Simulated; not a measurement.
# Timings for YbCu4In: LDA, r²SCAN and more

The system is a crystal of composition YbCu4In. A relaxation of cell and atoms at the r²SCAN level (6 atoms, 10×10×10 k mesh) needed 3.6 min, on 2 threads of an Arm Neoverse V2.

Starting cell: 6 atoms, space group F-43m, edges of 5.061 Å, angles of 60°, 15.28 Å³ per atom. Relaxations of cell and atoms, run with an electronic-structure code. Further output: fields on a grid. Settings: a 10×10×10 k mesh; no spin polarisation.
- LDA (plane waves to 420 eV with PAW): 4.4 min on 1 thread of an Arm Neoverse V2; relaxed volume 14.36 Å³/atom, no gap
- PBEsol (plane waves to 420 eV with PAW): 3.2 min on 1 thread of an Arm Neoverse V2; relaxed volume 14.96 Å³/atom, no gap
- r²SCAN (plane waves to 500 eV with PAW): 3.6 min on 2 threads of an Arm Neoverse V2; relaxed volume 15.26 Å³/atom, no gap

No ratio to LDA is drawn for r²SCAN, since the runs differ in hardware and settings.

The r²SCAN run was launched with `dft run input.yaml --threads 2 --pin off --max-ram 5120MiB --backend cpu --events-out ev --progress --plain --runs-dir out`.

Each time is the wall time of a single run on a host shared with other jobs, which makes it rough. The program was a development build of December 2026, and later builds may differ in speed. Results belong to these settings; their convergence is not shown here.
